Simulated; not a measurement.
# The cost of calculations on CH3F3GeO

CH3F3GeO (SMILES O[CH](F)[GeH]([F])[F]) has 9 atoms, and is taken here as neutral and with spin multiplicity 1. A run at the r²SCAN-D4/def2-SVP level (117 basis functions) needed 2.0 s, on 2 threads of an Arm Neoverse V2. Every run below took under ten seconds.

Neighbour distances include: Ge–F 1.74 to 1.76 Å, Ge–C 2.07 Å, C–F 1.38 Å, C–O 1.35 Å. Single points, computed with an electronic-structure code. Each run used 2 threads of an Arm Neoverse V2.

| Method | Basis | Energy (hartree) | HOMO–LUMO gap (eV) | Wall time | Notes |
| --- | --- | --- | --- | --- | --- |
| r²SCAN-D4 | def2-SVP (117 functions) | −2490.95191 | 6.27 | 2.0 s | no search from other starts |
| HF | STO-3G (46 functions) | −2458.85339 | – | 0.22 s |  |

No ratio is drawn from the two times, since the runs differ in settings.

The r²SCAN-D4/def2-SVP run was launched with `dft run input.yaml --threads 2 --pin off --max-ram 5220MiB --events-out events.jsonl --progress --plain --runs-dir runs`.

Each time is the wall time of a single run on a shared host, where other jobs can slow it. The times of the program are those of a development build of December 2026. Unless noted, its times include a search for a lower state from other starts. The results hold for the settings shown, and need not be converged.
